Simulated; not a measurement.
# MgHTeI: results and run times by method

MgHTeI has 4 atoms, and is taken here as neutral and with spin multiplicity 1. A run at the CCSD(T)/def2-TZVPP level (146 basis functions) took 37 s, on 2 threads of an Arm Neoverse V1.

Neighbour distances: Te–I 2.86 Å, Mg–I 2.85 Å, Te–H 1.66 Å. Single points, run with an electronic-structure code. Settings: def2-TZVPP (146 functions); core potential. Each one ran with 2 threads of an Arm Neoverse V1.
- PBE-D4: 2.1 s; energy −766.30179 hartree
- r²SCAN-D4: 4.7 s; energy −766.62569 hartree
- B3LYP-D4: 2.9 s; energy −766.65080 hartree
- PBE0-D4: 3.0 s; energy −766.35475 hartree, HOMO–LUMO gap 2.55 eV
- ωB97M-V: 10 s; energy −766.36226 hartree
- CCSD(T) (9 frozen orbitals): 37 s; energy −765.01512 hartree, correlation energy −1.15740 hartree

At the same numerical settings on the same kind of machine, r²SCAN-D4 took about 2.3 times as long as PBE-D4, ωB97M-V about 4.9 times and CCSD(T) about 18 times.

The CCSD(T) run was launched with `dft run in.yaml --threads 2 --pin off --events-out ev --progress --plain --max-ram 4352MiB`.

Each time is the wall time of a single run on a shared host, where other jobs can slow it. The times of the program are those of a development build of December 2026. Unless noted, its times include a search for a lower state from other starts. Results belong to these settings; their convergence is not shown here.
